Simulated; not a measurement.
# What PBE and CCSD(T) cost for CHBBrOS

CHBBrOS (SMILES B=S.[O+]#CBr) has 6 atoms, and is taken here with a charge of +1 and with spin multiplicity 1. A run at the CCSD(T)/def2-SVP level (97 basis functions) needed 16 s, on 1 thread of an Intel Xeon at 2.7 GHz.

Neighbour distances: C–Br 1.71 Å, B–S 1.59 Å, C–O 1.12 Å, B–H 1.14 Å. No bond of normal length joins CBrO and BHS, which come within 3.46 Å. Single points, run with an electronic-structure code. Each one ran with 1 thread of an Intel Xeon at 2.7 GHz.

| Method | Basis | Energy (hartree) | Correlation energy (hartree) | Wall time | Notes |
| --- | --- | --- | --- | --- | --- |
| PBE-D3(BJ) | def2-TZVP (184 functions) | −3110.14189 | – | 5.4 s |  |
| HF | def2-TZVP (184 functions) | −3107.69079 | – | 6.3 s |  |
| B3LYP-D4 | def2-TZVP (184 functions) | −3110.90734 | – | 6.9 s |  |
| revPBE0 | def2-TZVP (184 functions) | −3110.54474 | – | 8.7 s |  |
| r²SCANh-D4 | def2-TZVP (184 functions) | −3110.72061 | – | 10 s |  |
| B2PLYP | def2-TZVP (184 functions) | −3110.24474 | – | 13 s | 17 frozen orbitals |
| CCSD(T) | def2-SVP (97 functions) | −3107.85348 | −0.78679 | 16 s | 17 frozen orbitals |

At the same numerical settings on the same kind of machine, B3LYP-D4/def2-TZVP took about 1.3 times as long as PBE-D3(BJ)/def2-TZVP, and B2PLYP/def2-TZVP about 2.4 times. No ratio to PBE-D3(BJ)/def2-TZVP is drawn for CCSD(T)/def2-SVP, since the runs differ in settings.

The CCSD(T)/def2-SVP run was launched with `dft run molecule.yaml --threads 1 --pin off --max-ram 2610MiB --events-out events.jsonl --progress --plain --runs-dir runs`.

Times are wall-clock times, each measured once on a host shared with other jobs, which makes it rough. The times of the program are those of a development build of December 2026. Unless noted, its times include a search for a lower state from other starts. The results hold for the settings shown, and need not be converged.
